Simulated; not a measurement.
What HF and r²SCAN cost for Si2NHF

Si2NHF (SMILES F[SiH-]N=[Si]) has 5 atoms, and is taken here with a charge of −1 and with spin multiplicity 3, which need not be its ground state. A run at the r²SCAN-D4/def2-SVPD level (99 basis functions) needed 2.9 s, on 1 thread of an Intel Xeon 6975P-C (Granite Rapids).

Neighbour distances: Si–F 1.73 Å, Si–N 1.64 to 1.69 Å, Si–H 1.50 Å. Single points, run with an electronic-structure code. Settings: unrestricted. Hardware for each run: 1 thread of an Intel Xeon 6975P-C (Granite Rapids).

Method     Basis                     Energy (hartree)  Wall time  Notes
r²SCAN-D4  def2-SVPD (99 functions)  −733.81058        2.9 s      no search from other starts
HF         STO-3G (29 functions)     −723.26813        0.42 s

No ratio is drawn from the two times, since the runs differ in settings. The highest filled level lies above zero in at least one run, where the extra charge is then held only by the finite basis. ⟨S²⟩ of the unrestricted determinant reaches 2.24, against 2.00 for a pure spin state.

The r²SCAN-D4/def2-SVPD run was launched with:
    dft run input.yaml --threads 1 --pin off --max-ram 2610MiB --events-out events.jsonl --progress --plain --runs-dir runs

Each time is the wall time of a single run on a host shared with other jobs, which makes it rough. The times of the program are those of a development build of December 2026. Unless noted, its times include a search for a lower state from other starts. The results hold for the settings shown, and need not be converged.
